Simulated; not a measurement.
# The cost of calculations on AlSi2NH7Cl

AlSi2NH7Cl (SMILES [NH2][AlH][SiH]([SiH3])Cl) has 12 atoms, and is taken here as neutral and with spin multiplicity 1. A run at the CCSD(T)/def2-TZVPP level (297 basis functions) took 2.8 min, on 4 threads of an AMD EPYC 7B13 (Zen 3). Every run below took under five minutes.

Neighbour distances include: Si–Cl 2.09 Å, Si–Si 2.34 Å, Al–Si 2.46 Å, Al–N 1.77 Å. Single points, run with an electronic-structure code. Each one ran with 4 threads of an AMD EPYC 7B13 (Zen 3).

| Method | Basis | Energy (hartree) | Correlation energy (hartree) | HOMO–LUMO gap (eV) | Dipole (D) | Wall time | Notes |
| --- | --- | --- | --- | --- | --- | --- | --- |
| PBE-D4 | def2-TZVPP (297 functions) | −1340.03155 | – | 3.82 | 2.36 | 2.9 s | also forces |
| r²SCAN-D4 | def2-TZVPP (297 functions) | −1340.58279 | – | 4.25 | 2.40 | 4.9 s | also forces |
| B3LYP-D4 | def2-TZVPP (297 functions) | −1340.82743 | – | 5.31 | 2.37 | 6.5 s | also forces |
| PBE0-D4 | def2-TZVPP (297 functions) | −1340.15569 | – | 5.65 | – | 4.2 s |  |
| ωB97X-V | def2-TZVPP (297 functions) | −1340.50688 | – | 9.79 | – | 9.0 s |  |
| B2PLYP | def2-TZVPP (297 functions) | −1340.18475 | – | – | – | 7.0 s | 21 frozen orbitals |
| MP2 | def2-QZVPP (547 functions) | −1338.78995 | −0.78974 | – | – | 24 s | 21 frozen orbitals |
| CCSD(T) | def2-TZVPP (297 functions) | −1338.79280 | −0.83313 | – | – | 2.8 min | 21 frozen orbitals |

On like hardware and at like settings, r²SCAN-D4/def2-TZVPP took about 1.7 times as long as PBE-D4/def2-TZVPP, and B3LYP-D4/def2-TZVPP about 2.3 times. No ratio to PBE-D4/def2-TZVPP is drawn for the other higher levels, since the runs differ in settings.

The CCSD(T)/def2-TZVPP run was launched with `dft run in.yaml --threads 4 --pin off --events-out ev --progress --plain --max-ram 10444MiB`.

Times are wall-clock times, each measured once on a shared host, where other jobs can slow it. The times of the program are those of a development build of December 2026. Unless noted, its times include a search for a lower state from other starts. The results hold for the settings shown, and need not be converged.
